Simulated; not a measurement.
Timings for InGa63P64: PBEsol and HSE06

The system is a supercell of composition InGa63P64. A run at the HSE06 level (128 atoms, 1×1×1 shifted k mesh) took 2.2 min, on one NVIDIA GB200 GPU and 8 threads of an Arm Neoverse V2. Every run below took under five minutes.

Cell: 128 atoms, edges of 15.382 Å, angles of 60°, 20.11 Å³ per atom. Single point with forces, populations and analysis of states, run with an electronic-structure code. Settings: plane waves to 420 eV with PAW; a 1×1×1 shifted k mesh; no spin polarisation; symmetry off. HSE06 took 2.2 min on one NVIDIA GB200 GPU and 8 threads of an Arm Neoverse V2. Result: gap 2.47 eV, largest force 0.058 eV/Å.

Starting cell: 128 atoms, edges of 15.382 Å, angles of 60°, 20.11 Å³ per atom. Its atoms' positions may differ from those above. Relaxation of the atoms, run with an electronic-structure code. Further output: populations. Settings: plane waves to 420 eV with PAW; a 1×1×1 shifted k mesh; no spin polarisation; symmetry off. PBEsol took 8.0 s on one NVIDIA GB200 GPU and 8 threads of an Arm Neoverse V2. Result: gap 1.63 eV.

The HSE06 run was launched with:
    dft run in.yaml --threads 8 --pin off --max-ram 118750MiB --runs-dir r --events-out ev --progress --plain --backend cuda --devices 0, --max-vram 170GiB

Times are wall-clock times, each measured once on a shared host, where other jobs can slow it. Other jobs may have used the GPU too. The program was a development build of December 2026, and later builds may differ in speed. Gaps lie between the cell's highest filled and lowest empty level on the k mesh. Results belong to these settings; their convergence is not shown here.
